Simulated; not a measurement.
# The cost of calculations on SiAsNH4

SiAsNH4 has 7 atoms, and is taken here with a charge of −1 and with spin multiplicity 2. A run at the PBE0-DH/pcseg-2 level (163 basis functions) finished in 57 s, on 2 threads of an Arm Neoverse V1. Every run below took under five minutes.

Neighbour distances include: Si–As 2.29 Å, As–N 1.95 Å, Si–N 1.72 Å, As–H 1.53 Å. Single points, computed with an electronic-structure code. Settings: unrestricted. Each run used 2 threads of an Arm Neoverse V1.

| Method | Basis | Energy (hartree) | Wall time | Notes |
| --- | --- | --- | --- | --- |
| ωB97M-V | ANO-RCC-VTZP (163 functions) | −2607.82940 | 71 s | density fitting; also forces |
| PBE0-DH | pcseg-2 (163 functions) | −2581.94846 | 57 s | 15 frozen orbitals |

No cost ratio is given, since the runs differ in settings.

The PBE0-DH/pcseg-2 run was launched with `dft run in.yaml --threads 2 --pin off --events-out ev --progress --plain --max-ram 4352MiB`.

Times are wall-clock times, each measured once on a host shared with other jobs, which makes it rough. The times of the program are those of a development build of December 2026. Unless noted, its times include a search for a lower state from other starts. Results belong to these settings; their convergence is not shown here.
